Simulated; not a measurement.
How long does MP2 take for W3Te5?

W3Te5 has 8 atoms, and is taken here as neutral and with spin multiplicity 5, which need not be its ground state. A run at the MP2/def2-SVP level (226 basis functions) took 67 s, on 4 threads of an Arm Neoverse V1, building on an earlier run.

Neighbour distances: W–W 2.42 to 2.78 Å, W–Te 2.52 to 2.76 Å. Single points, run with an electronic-structure code. Settings: def2-SVP (226 functions); unrestricted; no search from other starts; core potential; started from an earlier run. Each one ran with 4 threads of an Arm Neoverse V1.

Method     Energy (hartree)  Correlation energy (hartree)  Wall time  Notes
PBE-D4     −1541.78839       –                             24 s
revPBE-D4  −1542.13673       –                             22 s
r²SCAN-D4  −1542.27833       –                             63 s
LC-ωPBE    −1541.69568       –                             1.8 min
PBE0-D4    −1541.67152       –                             67 s
MP2        −1535.86627       −1.60455                      67 s       20 frozen orbitals

No ratio to PBE-D4 is drawn for the higher levels, because of a start from an earlier run. ⟨S²⟩ of the unrestricted determinant reaches 8.20, against 6.00 for a pure spin state.

The MP2 run was launched with:
    dft run in.yaml --threads 4 --pin off --events-out ev --progress --plain --max-ram 6963MiB

Each time is the wall time of a single run on a shared host, where other jobs can slow it. The times of the program are those of a development build of December 2026. The results hold for the settings shown, and need not be converged.
